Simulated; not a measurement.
# YSF: results and run times by method

The system is a crystal of composition YSF. A run at the r²SCAN level (3 atoms, 8×8×6 k mesh) finished in 8.6 s, on 1 thread of an Arm Neoverse V2. Every run below took under a minute.

Cell: 3 atoms, space group P4/mmm, edges of 3.890, 3.890 and 4.361 Å, angles of 90°, 21.99 Å³ per atom. Single points with forces and stress, computed with an electronic-structure code. Settings: an 8×8×6 k mesh; no spin polarisation. Hardware for each run: 1 thread of an Arm Neoverse V2.

| Method | Basis | Gap (eV) | Pressure (GPa) | Wall time | Notes |
| --- | --- | --- | --- | --- | --- |
| PBE | PAW, 420 eV | 1.05 | 0.0 | 26 s | also bands on a path, DOS, Bader charges and populations |
| r²SCAN | PAW, 500 eV | 1.42 | −0.9 | 8.6 s |  |

No ratio is drawn from the two times, since the runs differ in settings.

The r²SCAN run was launched with `dft run input.yaml --threads 1 --pin off --max-ram 2560MiB --backend cpu --events-out ev --progress --plain --runs-dir out`.

Each time is the wall time of a single run on a host shared with other jobs, which makes it rough. The times of the program are those of a development build of December 2026. Gaps are read on the k mesh, which can miss the band edges. Results belong to these settings; their convergence is not shown here.
